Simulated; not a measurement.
# Zn3: results and run times by method

Zn3 has 3 atoms, and is taken here with a charge of −1 and with spin multiplicity 4, which need not be its ground state. A run at the CCSD(T)/def2-SVPD level (102 basis functions) needed 10 s, on 4 threads of an Arm Neoverse V1, building on an earlier run. Every run below took under a minute.

Neighbour distances: Zn–Zn 2.39 to 2.77 Å. Single points, computed with an electronic-structure code. Settings: unrestricted; no search from other starts. Hardware for each run: 4 threads of an Arm Neoverse V1.

| Method | Basis | Energy (hartree) | Correlation energy (hartree) | Wall time | Notes |
| --- | --- | --- | --- | --- | --- |
| BLYP | def2-TZVPD (153 functions) | −5338.40643 | – | 4.3 s | started from an earlier run |
| PBE | def2-TZVPD (153 functions) | −5337.35043 | – | 3.8 s | started from an earlier run |
| r²SCAN | def2-TZVPD (153 functions) | −5338.10180 | – | 12 s | started from an earlier run |
| HF | 6-31G (81 functions) | −5332.39119 | – | 2.3 s |  |
| PBE0 | def2-TZVPD (153 functions) | −5337.39634 | – | 8.0 s | started from an earlier run |
| r²SCAN0 | def2-TZVPD (153 functions) | −5337.98551 | – | 17 s | started from an earlier run |
| ωB97M-V | def2-TZVPD (153 functions) | −5337.83535 | – | 26 s | started from an earlier run |
| PBE-QIDH | def2-TZVPD (153 functions) | −5336.55273 | – | 15 s | 27 frozen orbitals; started from an earlier run |
| MP2 | def2-TZVPD (153 functions) | −5334.58761 | −1.23117 | 4.7 s | 27 frozen orbitals; started from an earlier run |
| RPA@PBE | def2-TZVPD (153 functions) | −5334.81208 | −1.56682 | 5.5 s | 27 frozen orbitals; started from an earlier run |
| CCSD(T) | def2-SVPD (102 functions) | −5333.49003 | −0.86480 | 10 s | 27 frozen orbitals; started from an earlier run |

No ratio to PBE/def2-TZVPD is drawn for the higher levels, because of different settings or a start from an earlier run. The highest filled level lies above zero in at least one run, where the extra charge is then held only by the finite basis. ⟨S²⟩ of the unrestricted determinant reaches 3.91, against 3.75 for a pure spin state.

The CCSD(T)/def2-SVPD run was launched with `dft run in.yaml --threads 4 --pin off --events-out ev --progress --plain --max-ram 3916MiB`.

Each time is the wall time of a single run on a shared host, where other jobs can slow it. The program was a development build of December 2026, and later builds may differ in speed. Results belong to these settings; their convergence is not shown here.
